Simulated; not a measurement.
# MgSi2H4ClF: results and run times by method

MgSi2H4ClF has 9 atoms, and is taken here as neutral and with spin multiplicity 1. A run at the r²SCAN-D4/def2-SVP level (106 basis functions) needed 1.9 s, on 2 threads of an Intel Xeon at 2.7 GHz. Every run below took under ten seconds.

Neighbour distances include: Si–Cl 2.17 Å, Mg–Cl 2.48 Å, Si–Si 2.35 Å, Mg–Si 2.63 Å. Single points, computed with an electronic-structure code. Each run used 2 threads of an Intel Xeon at 2.7 GHz.

| Method | Basis | Energy (hartree) | Wall time | Notes |
| --- | --- | --- | --- | --- |
| r²SCAN-D4 | def2-SVP (106 functions) | −1340.92903 | 1.9 s | no search from other starts |
| HF | STO-3G (45 functions) | −1323.30952 | 0.29 s |  |

No cost ratio is given, since the runs differ in settings.

The r²SCAN-D4/def2-SVP run was launched with `dft run input.yaml --threads 2 --pin off --max-ram 4350MiB --events-out events.jsonl --progress --plain --runs-dir runs`.

Each time is the wall time of a single run on a host shared with other jobs, which makes it rough. The program was a development build of December 2026, and later builds may differ in speed. Unless noted, its times include a search for a lower state from other starts. The results hold for the settings shown, and need not be converged.
